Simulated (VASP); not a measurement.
# What PBE and r²SCAN cost for CsMgPH12O10

The system is a periodic cell of composition CsMgPH12O10. A run at the r²SCAN level (25 atoms, 4×4×4 k mesh) needed 9.4 min in VASP, with 1 MPI rank on an Intel Xeon Platinum 8375C (Ice Lake). Every run below took under ten minutes.

Cell: 25 atoms, space group F-43m, edges of 7.093 Å, angles of 60°, 10.09 Å³ per atom. Single points with forces and stress, run with VASP 6.6.1. Settings: a 4×4×4 k mesh; no spin polarisation.

| Method | Basis | Gap (eV) | Pressure (GPa) | Largest force (eV/Å) | Wall time | Hardware | Notes |
| --- | --- | --- | --- | --- | --- | --- | --- |
| PBE | PAW (Cs_sv, H, Mg, O, P), 520 eV | 4.89 | 1.3 | 0.068 | 9.3 min | 1 MPI rank, Intel Xeon Platinum 8259CL (Cascade Lake) |  |
| revPBE | PAW (Cs_sv, H, Mg, O, P), 520 eV | 5.12 | 3.0 | 0.076 | 7.8 min | 1 MPI rank, Intel Xeon Platinum 8259CL (Cascade Lake) | also field gradients |
| r²SCAN | PAW (Cs_sv, H, Mg, O, P), 580 eV | 5.40 | −2.4 | 0.715 | 9.4 min | 1 MPI rank, Intel Xeon Platinum 8375C (Ice Lake) | also field gradients |

No ratio to PBE is drawn for r²SCAN, since the runs differ in hardware and settings. The time of r²SCAN includes a first step with PBE, which took 2.6 min.

Each step of the r²SCAN run was launched with `mpirun -np 1 vasp_std > vasp.out`.

Each time is the wall time of a single run on a shared host, where other jobs can slow it. Gaps are read on the k mesh, which can miss the band edges. Results belong to these settings; their convergence is not shown here.
